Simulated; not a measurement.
Ga4Sb4H14: results and run times by method

Ga4Sb4H14 has 22 atoms, and is taken here with a charge of +1 and with spin multiplicity 2. A run at the PBE0-D4/def2-TZVP level (476 basis functions) finished in 34 s, on one NVIDIA H100 GPU and 2 threads of an AMD EPYC 7R13 (Zen 3). Every run below took under five minutes.

Neighbour distances: Ga–Sb 2.68 to 2.76 Å, Sb–H 1.72 Å, Ga–H 1.58 Å. Single points, computed with an electronic-structure code. Settings: def2-TZVP (476 functions); unrestricted; no search from other starts; density fitting; core potential. Each run used one NVIDIA H100 GPU and 2 threads of an AMD EPYC 7R13 (Zen 3).

Method   Energy (hartree)  Wall time  Notes
PBE-D4   −8667.45233       12 s       started from an earlier run
PBE0-D4  −8667.66092       34 s
ωB97M-V  −8667.98899       65 s       started from an earlier run

No ratio to PBE-D4 is drawn for PBE0-D4 or ωB97M-V, because of different settings or a start from an earlier run.

The PBE0-D4 run was launched with:
    dft run in.yaml --threads 2 --pin off --events-out ev --progress --plain --max-ram 20480MiB --backend cuda --devices 0, --max-vram 18GiB

Each time is the wall time of a single run on a shared host, where other jobs can slow it. Other jobs may have used the GPU too. The times of the program are those of a development build of December 2026. Results belong to these settings; their convergence is not shown here.
